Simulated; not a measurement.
# The cost of calculations on Li8Ba6SbF24

The system is a supercell of composition Li8Ba6SbF24 with a charge of +1 per cell. A run at the HSE06 level (39 atoms, 1×1×1 shifted k mesh) finished in 12 s, on one NVIDIA GB300 GPU and 8 threads of an Arm Neoverse V2.

Cell: 39 atoms, edges of 7.917 Å, angles of 90°, 12.72 Å³ per atom. Single point with forces, populations and analysis of states, run with an electronic-structure code. Settings: plane waves to 420 eV with PAW; a 1×1×1 shifted k mesh; no spin polarisation; symmetry off. HSE06 took 12 s on one NVIDIA GB300 GPU and 8 threads of an Arm Neoverse V2. Result: gap 5.31 eV, largest force 0.450 eV/Å.

Starting cell: 39 atoms, edges of 7.917 Å, angles of 90°, 12.72 Å³ per atom. Its atoms' positions may differ from those above. Relaxation of the atoms, computed with an electronic-structure code. Further output: populations. Settings: plane waves to 420 eV with PAW; a 1×1×1 shifted k mesh; no spin polarisation; symmetry off. PBEsol took 12 s on one NVIDIA GB300 GPU and 8 threads of an Arm Neoverse V2. Result: gap 3.27 eV.

The HSE06 run was launched with `dft run in.yaml --threads 8 --pin off --max-ram 118750MiB --runs-dir r --events-out ev --progress --plain --backend cuda --devices 0,`.

Each time is the wall time of a single run on a shared host, where other jobs can slow it. Other jobs may have used the GPU too. The times of the program are those of a development build of December 2026. Gaps lie between the cell's highest filled and lowest empty level on the k mesh. The 1×1×1 mesh is coarse, and a denser one would cost more. The results hold for the settings shown, and need not be converged.
